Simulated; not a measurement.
# C7H5O2: results and run times by method

C7H5O2 (SMILES O=C([O-])c1ccccc1) has 14 atoms, and is taken here with a charge of −1 and with spin multiplicity 1. A run at the CCSD(T)/def2-TZVPPD level (424 basis functions) needed 22 s, on one NVIDIA H100 GPU and 2 threads of an AMD EPYC 7R13 (Zen 3). Every run below took under a minute.

Neighbour distances: C–O 1.25 Å, C–C 1.39 to 1.54 Å, C–H 1.08 to 1.09 Å. Single points, computed with an electronic-structure code. Each run used one NVIDIA H100 GPU and 2 threads of an AMD EPYC 7R13 (Zen 3).

| Method | Basis | Energy (hartree) | Correlation energy (hartree) | HOMO–LUMO gap (eV) | Wall time | Notes |
| --- | --- | --- | --- | --- | --- | --- |
| BLYP-D4 | def2-TZVPPD (424 functions) | −420.35292 | – | 2.62 | 17 s |  |
| revPBE-D4 | def2-TZVPPD (424 functions) | −420.37499 | – | 2.58 | 13 s |  |
| B97M-V | def2-TZVPPD (424 functions) | −420.41417 | – | 3.19 | 11 s |  |
| r²SCAN-D4 | def2-TZVPPD (424 functions) | −420.21916 | – | 3.02 | 15 s | also forces |
| HSE06-D4 | def2-TZVPPD (424 functions) | −419.94898 | – | 4.26 | 12 s |  |
| PBE0-D4 | def2-TZVPPD (424 functions) | −419.97151 | – | 4.98 | 13 s |  |
| ωB97X-V | def2-TZVPPD (424 functions) | −420.31111 | – | 8.70 | 15 s |  |
| PBE-QIDH | def2-TZVPPD (424 functions) | −419.89009 | – | – | 11 s | 9 frozen orbitals |
| MP2 | def2-QZVPPD (738 functions) | −419.61736 | −1.67667 | – | 15 s | 9 frozen orbitals |
| RPA@PBE | def2-TZVPPD (424 functions) | −420.26008 | −2.42893 | – | 17 s | 9 frozen orbitals |
| CCSD(T) | def2-TZVPPD (424 functions) | −419.59166 | −1.66747 | – | 22 s | 9 frozen orbitals |

No ratio to BLYP-D4/def2-TZVPPD is drawn for the higher levels, because of different settings or a GPU on a shared host. A busy host probably lengthened several of these runs.

The CCSD(T)/def2-TZVPPD run was launched with `dft run in.yaml --threads 2 --pin off --events-out ev --progress --plain --max-ram 32768MiB --backend cuda --devices 0, --max-vram 18GiB`.

Times are wall-clock times, each measured once on a shared host, where other jobs can slow it. Other jobs may have used the GPU too. The program was a development build of December 2026, and later builds may differ in speed. Unless noted, its times include a search for a lower state from other starts. The results hold for the settings shown, and need not be converged.
